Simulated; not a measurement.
What PBE and CCSD(T) cost for GeO4

GeO4 has 5 atoms, and is taken here as neutral and with spin multiplicity 1. A run at the CCSD(T)/def2-TZVPP level (172 basis functions) needed 60 s, on 4 threads of an Arm Neoverse V1, building on an earlier run. Every run below took under five minutes.

Neighbour distances: Ge–O 1.62 to 1.81 Å, O–O 1.45 Å. Single points, computed with an electronic-structure code. Settings: no search from other starts. Each one ran with 4 threads of an Arm Neoverse V1.

Method      Basis                       Energy (hartree)  Correlation energy (hartree)  HOMO–LUMO gap (eV)  Dipole (D)  Wall time  Notes
PBE-D4      def2-TZVP (172 functions)   −2377.25743       –                             2.96                –           1.4 s      started from an earlier run
r²SCAN-D4   def2-TZVP (172 functions)   −2377.69883       –                             3.50                –           2.9 s      started from an earlier run
HF          STO-3G (38 functions)       −2346.97825       –                             13.32               –           0.15 s
PBE0-D4     def2-TZVP (172 functions)   −2377.26346       –                             5.71                0.73        2.7 s      started from an earlier run; also forces
r²SCANh-D4  def2-TZVP (172 functions)   −2377.65955       –                             4.53                –           3.2 s      started from an earlier run
ωB97M-V     def2-TZVP (172 functions)   −2377.65404       –                             10.25               –           5.0 s      started from an earlier run
MP2         def2-TZVP (172 functions)   −2375.90565       −1.19875                      –                   –           1.9 s      13 frozen orbitals; started from an earlier run
RPA@PBE     def2-TZVP (172 functions)   −2376.38197       −1.77900                      –                   –           2.8 s      13 frozen orbitals; started from an earlier run
CCSD(T)     def2-TZVPP (172 functions)  −2375.94304       −1.23614                      –                   –           60 s       13 frozen orbitals; started from an earlier run

No ratio to PBE-D4/def2-TZVP is drawn for the higher levels, because of different settings or a start from an earlier run.

The CCSD(T)/def2-TZVPP run was launched with:
    dft run in.yaml --threads 4 --pin off --events-out ev --progress --plain --max-ram 8704MiB

Times are wall-clock times, each measured once on a shared host, where other jobs can slow it. The times of the program are those of a development build of December 2026. The results hold for the settings shown, and need not be converged.
